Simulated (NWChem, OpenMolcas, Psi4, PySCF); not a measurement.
SO2F2 at 11 levels of theory: results, times and hardware

SO2F2 (SMILES O=S(=O)(F)F) has 5 atoms, and is taken here as neutral and with spin multiplicity 3, which need not be its ground state. A run at the MP3/6-311+G** level (118 basis functions) took 2.1 min in Psi4, on 1 thread of an Intel Xeon at 2.5 GHz (Skylake/Cascade Lake).

Neighbour distances: S–F 1.54 Å, S–O 1.40 Å. Single points, computed with Psi4 1.11. Settings: 6-311+G** (118 functions); unrestricted.

Method      Energy (hartree)  Correlation energy (hartree)  Dipole (D)  Wall time  Hardware                                                Notes
PBE         −747.60261        –                             0.01        39 s       1 thread, AMD EPYC 7B13 (Zen 3)                         also forces
r²SCAN      −747.91160        –                             0.07        44 s       1 thread, Intel Xeon 6975P-C (Granite Rapids)           also forces
HF          −745.80766        –                             0.72        8.7 s      1 thread, AMD EPYC 9R45 (Zen 5)                         also forces
HSE06       −747.63883        –                             0.07        47 s       1 thread, Intel Xeon 6975P-C (Granite Rapids)
TPSSh       −748.08418        –                             0.06        65 s       1 thread, Intel Xeon 6975P-C (Granite Rapids)
ωB97X-V     −747.87406        –                             0.07        97 s       1 thread, Intel Xeon 6975P-C (Granite Rapids)
DSD-PBEP86  −747.18385        –                             –           3.4 min    1 thread, Intel Xeon at 2.5 GHz (Skylake/Cascade Lake)  9 frozen orbitals; density fitting for correlation
MP2         −746.76905        −0.96139                      –           11 s       1 thread, AMD EPYC 9R45 (Zen 5)                         9 frozen orbitals
MP3         −746.74613        −0.93847                      –           2.1 min    1 thread, Intel Xeon at 2.5 GHz (Skylake/Cascade Lake)  9 frozen orbitals

No ratio to PBE is drawn for the higher levels, since the runs differ in hardware and settings.

The geometry is the same as above. Single points, run with PySCF 2.14.0. Settings: 6-311+G** (118 functions); unrestricted.

Method  Energy (hartree)  Dipole (D)  Notes
PBE     −747.60261        0.01
r²SCAN  −747.91157        0.07
B3LYP   −748.08467        0.11
B2PLYP  −747.68064        –           9 frozen orbitals

The geometry is the same as above. Single points, run with NWChem 7.3.0. Settings: 6-311+G** (118 functions); unrestricted.

Method  Energy (hartree)  Dipole (D)  Notes
PBE     −747.60261        0.01
r²SCAN  −747.91155        0.07
B3LYP   −748.08467        0.11
B2PLYP  −747.68064        –           9 frozen orbitals

The geometry is the same as above. Single points, computed with OpenMolcas 26.06. Settings: 6-311+G** (118 functions); unrestricted. Each one ran with 1 thread of an AMD EPYC 7R43 (Zen 3).

Method  Energy (hartree)  Dipole (D)
PBE     −747.60261        0.01
r²SCAN  −747.91155        0.06
HF      −745.80766        0.72
B3LYP   −748.08467        0.11

The MP3 run was launched with:
    python f2o2s_ase.py

Times are wall-clock times, each measured once on a shared host, where other jobs can slow it. The results hold for the settings shown, and need not be converged.
